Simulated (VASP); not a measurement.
# Timings for Mg2CdO3: TB-mBJ and HSE06

The system is a crystal of composition Mg2CdO3. A run at the HSE06 level (12 atoms, 4×4×1 k mesh) finished in 5.2 min in VASP, with 8 MPI ranks on an AMD EPYC 7R13 (Zen 3). Every run below took under ten minutes.

Cell: 12 atoms, space group P4/nmm, edges of 3.132, 3.132 and 13.221 Å, angles of 90°, 10.81 Å³ per atom. Single points, run with VASP 6.6.1. Settings: plane waves to 520 eV with PAW (Cd, Mg, O); no spin polarisation. Hardware for each run: 8 MPI ranks on an AMD EPYC 7R13 (Zen 3).

| Method | k mesh | Gap (eV) | Pressure (GPa) | Largest force (eV/Å) | Wall time | Notes |
| --- | --- | --- | --- | --- | --- | --- |
| TB-mBJ | 8×8×2 | 2.44 | – | – | 3.0 min |  |
| HSE06 | 4×4×1 | 2.30 | 0.0 | 0.150 | 5.2 min | PRECFOCK = Fast; also forces and stress |

No cost ratio is given, since the runs differ in settings. The times of TB-mBJ and HSE06 include a first step with PBE, which took 31 s and 9.5 s.

Each step of the HSE06 run was launched with `mpirun -np 8 vasp_std > vasp.out`.

Times are wall-clock times, each measured once on a host shared with other jobs, which makes it rough. Gaps are read on the k mesh, which can miss the band edges. Results belong to these settings; their convergence is not shown here.
